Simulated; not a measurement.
# Si49C47 at 2 levels of theory: results, times and hardware

The system is a supercell of composition Si49C47 with a charge of +2 per cell. A run at the HSE06 level (96 atoms, 1×1×1 shifted k mesh) took 15 s, on one NVIDIA GB200 GPU and 8 threads of an Arm Neoverse V2. Every run below took under a minute.

Cell: 96 atoms, edges of 9.234, 10.663 and 10.076 Å, angles of 90°, 10.33 Å³ per atom. Single point with forces, populations and analysis of states, computed with an electronic-structure code. Settings: plane waves to 420 eV with PAW; a 1×1×1 shifted k mesh; no spin polarisation; symmetry off. HSE06 took 15 s on one NVIDIA GB200 GPU and 8 threads of an Arm Neoverse V2. Result: largest force 0.588 eV/Å.

At one k point in this cell, the results of HSE06 may be off. The forces show that the atoms are well away from equilibrium.

Starting cell: 96 atoms, edges of 9.234, 10.663 and 10.076 Å, angles of 90°, 10.33 Å³ per atom. Its atoms' positions may differ from those above. Relaxation of the atoms, computed with an electronic-structure code. Further output: populations. Settings: plane waves to 420 eV with PAW; a 1×1×1 shifted k mesh; no spin polarisation; symmetry off. PBEsol took 4.4 s on one NVIDIA GB200 GPU and 8 threads of an Arm Neoverse V2. Result: gap 0.24 eV.

The HSE06 run was launched with `dft run in.yaml --threads 8 --pin off --max-ram 118750MiB --runs-dir r --events-out ev --progress --plain --backend cuda --devices 0, --max-vram 170GiB`.

Each time is the wall time of a single run on a shared host, where other jobs can slow it. Other jobs may have used the GPU too. The times of the program are those of a development build of December 2026. Gaps lie between the cell's highest filled and lowest empty level on the k mesh. The results hold for the settings shown, and need not be converged.
